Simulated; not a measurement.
# The cost of calculations on SrAs2O6

The system is a crystal of composition SrAs2O6. A relaxation of cell and atoms at the r²SCAN+rVV10 level (9 atoms, 8×8×4 k mesh) needed 2.3 min, on 4 threads of an Intel Xeon 6975P-C (Granite Rapids). Every run below took under five minutes.

Starting cell: 9 atoms, space group C2/m, edges of 5.458, 5.458 and 7.357 Å, angles of 85.8°, 85.8° and 31°, 12.51 Å³ per atom. Relaxation of cell and atoms, run with an electronic-structure code. Settings: plane waves to 500 eV with PAW; an 8×8×4 k mesh; no spin polarisation. r²SCAN+rVV10 took 2.3 min on 4 threads of an Intel Xeon 6975P-C (Granite Rapids). Result: relaxed volume 11.78 Å³/atom, gap 2.61 eV.

Starting cell: 9 atoms, space group C2/m, edges of 6.673, 6.673 and 5.973 Å, angles of 103.7°, 103.7° and 25.8°, 12.48 Å³ per atom. Relaxation of cell and atoms, run with an electronic-structure code. Settings: plane waves to 420 eV with PAW; an 8×8×4 k mesh; no spin polarisation. PBEsol took 3.2 min on 4 threads of an Intel Xeon 6975P-C (Granite Rapids). Result: relaxed volume 12.51 Å³/atom, gap 1.92 eV.

The r²SCAN+rVV10 run was launched with `dft run input.yaml --threads 4 --pin off --max-ram 4608MiB --backend cpu --events-out ev --progress --plain --runs-dir out`.

Each time is the wall time of a single run on a shared host, where other jobs can slow it. The program was a development build of December 2026, and later builds may differ in speed. Gaps are read on the k mesh, which can miss the band edges. Results belong to these settings; their convergence is not shown here.
